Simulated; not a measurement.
# Timings for Al4Sb5: PBE, PBE0 and more

Al4Sb5 has 9 atoms, and is taken here with a charge of −1 and with spin multiplicity 1. A run at the PBE0-D4/def2-TZVP level (398 basis functions) needed 67 s, on 4 threads of an Arm Neoverse N1.

Neighbour distances: Sb–Sb 2.99 Å, Al–Sb 2.59 to 2.82 Å, Al–Al 2.63 to 2.80 Å. Single points, run with an electronic-structure code. Settings: def2-TZVP (398 functions); no search from other starts; core potential. Each run used 4 threads of an Arm Neoverse N1.
- PBE-D4 (started from an earlier run): 21 s; energy −2170.90488 hartree, HOMO–LUMO gap 0.73 eV
- BHLYP-D4 (started from an earlier run): 98 s; energy −2171.07755 hartree, HOMO–LUMO gap 3.29 eV
- PBE0-D4: 67 s; energy −2171.03114 hartree, HOMO–LUMO gap 2.02 eV

No ratio to PBE-D4 is drawn for BHLYP-D4 or PBE0-D4, because of different settings or a start from an earlier run.

The PBE0-D4 run was launched with `dft run in.yaml --threads 4 --pin off --events-out ev --progress --plain --max-ram 6963MiB`.

Times are wall-clock times, each measured once on a shared host, where other jobs can slow it. The times of the program are those of a development build of December 2026. The results hold for the settings shown, and need not be converged.
